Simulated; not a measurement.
# The cost of calculations on CGaO

CGaO has 3 atoms, and is taken here with a charge of +1 and with spin multiplicity 1. A run at the CCSD(T)/def2-QZVPP level (203 basis functions) finished in 20 s, on 1 thread of an Arm Neoverse V2. Every run below took under a minute.

Neighbour distances: Ga–C 2.19 Å, C–O 1.14 Å. Single points, run with an electronic-structure code.

| Method | Basis | Energy (hartree) | Correlation energy (hartree) | HOMO–LUMO gap (eV) | Wall time | Hardware | Notes |
| --- | --- | --- | --- | --- | --- | --- | --- |
| PBE | cc-pVDZ (55 functions) | −2037.46193 | – | 3.55 | 1.4 s | 1 thread, Intel Xeon Platinum 8259CL (Cascade Lake) |  |
| r²SCAN | cc-pVDZ (55 functions) | −2037.79196 | – | – | 3.0 s | 1 thread, Intel Xeon Platinum 8259CL (Cascade Lake) |  |
| HF | def2-QZVPP (203 functions) | −2035.82182 | – | – | 22 s | 1 thread, Arm Neoverse V2 | unrestricted |
| B3LYP | cc-pVDZ (55 functions) | −2037.92656 | – | – | 2.3 s | 1 thread, Intel Xeon Platinum 8259CL (Cascade Lake) |  |
| PBE0 | cc-pVDZ (55 functions) | −2037.49199 | – | 5.54 | 2.3 s | 1 thread, Intel Xeon Platinum 8259CL (Cascade Lake) |  |
| ωB97M-V | cc-pVDZ (55 functions) | −2037.75340 | – | 9.92 | 4.1 s | 1 thread, Intel Xeon Platinum 8259CL (Cascade Lake) |  |
| B2PLYP | cc-pVDZ (55 functions) | −2037.37356 | – | – | 1.8 s | 1 thread, Intel Xeon Platinum 8259CL (Cascade Lake) | 16 frozen orbitals |
| MP2 | cc-pVDZ (55 functions) | −2051.14461 | −0.33275 | – | 0.93 s | 1 thread, Intel Xeon Platinum 8259CL (Cascade Lake) | 16 frozen orbitals; scalar-relativistic |
| RPA@PBE | cc-pVDZ (55 functions) | −2036.19315 | −0.51517 | – | 3.2 s | 1 thread, Intel Xeon Platinum 8259CL (Cascade Lake) | 16 frozen orbitals |
| CCSD(T) | cc-pVDZ (55 functions) | −2036.07061 | −0.36060 | – | 1.2 s | 1 thread, Intel Xeon Platinum 8259CL (Cascade Lake) | 16 frozen orbitals |
| CCSD(T) | def2-QZVPP (203 functions) | −2036.27563 | −0.45380 | – | 20 s | 1 thread, Arm Neoverse V2 | 16 frozen orbitals |
| BCCD(T) | cc-pVDZ (55 functions) | −2036.07072 | −0.36070 | – | 1.4 s | 1 thread, Intel Xeon Platinum 8259CL (Cascade Lake) | 16 frozen orbitals |
| CCSDT | STO-3G (28 functions) | −2012.07102 | −0.19166 | – | 5.0 s | 1 thread, Intel Xeon Platinum 8259CL (Cascade Lake) | 16 frozen orbitals |
| CCSDT(Q) | cc-pVDZ (55 functions) | −2036.07265 | −0.36263 | – | 9.0 s | 1 thread, Intel Xeon Platinum 8259CL (Cascade Lake) | 16 frozen orbitals |

On like hardware and at like settings, RPA@PBE/cc-pVDZ took about 2.3 times as long as PBE/cc-pVDZ, CCSD(T)/cc-pVDZ about 0.87 times and CCSDT(Q)/cc-pVDZ about 6.5 times. A ratio under one can come from fewer iterations or a quieter host. No ratio to PBE/cc-pVDZ is drawn for MP2/cc-pVDZ, CCSD(T)/def2-QZVPP or CCSDT/STO-3G, since the runs differ in hardware or settings. CCSDT(Q)/cc-pVDZ lies 2.04 millihartree below CCSD(T)/cc-pVDZ.

The CCSD(T)/def2-QZVPP run was launched with `dft run in.yaml --threads 1 --pin off --events-out ev --progress --plain --max-ram 2393MiB`.

Each time is the wall time of a single run on a shared host, where other jobs can slow it. The program was a development build of December 2026, and later builds may differ in speed. Unless noted, its times include a search for a lower state from other starts. Results belong to these settings; their convergence is not shown here.
